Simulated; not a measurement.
# InSi2H4Cl: results and run times by method

InSi2H4Cl has 8 atoms, and is taken here as neutral and with spin multiplicity 3, which need not be its ground state. A run at the r²SCAN-D4/def2-SVP level (100 basis functions) finished in 2.1 s, on 2 threads of an Intel Xeon 6975P-C (Granite Rapids). Every run below took under ten seconds.

Neighbour distances: In–Cl 2.61 Å, In–Si 2.73 to 3.03 Å, Si–Cl 2.47 Å, Si–H 1.47 to 1.49 Å. Single points, computed with an electronic-structure code. Settings: unrestricted. Each one ran with 2 threads of an Intel Xeon 6975P-C (Granite Rapids).

| Method | Basis | Energy (hartree) | Wall time | Notes |
| --- | --- | --- | --- | --- |
| r²SCAN-D4 | def2-SVP (100 functions) | −1231.34063 | 2.1 s | no search from other starts; core potential |
| HF | STO-3G (58 functions) | −6710.92643 | 0.93 s |  |

No ratio is drawn from the two times, since the runs differ in settings.

The r²SCAN-D4/def2-SVP run was launched with `dft run input.yaml --threads 2 --pin off --max-ram 4350MiB --events-out events.jsonl --progress --plain --runs-dir runs`.

Each time is the wall time of a single run on a host shared with other jobs, which makes it rough. The times of the program are those of a development build of December 2026. Unless noted, its times include a search for a lower state from other starts. The results hold for the settings shown, and need not be converged.
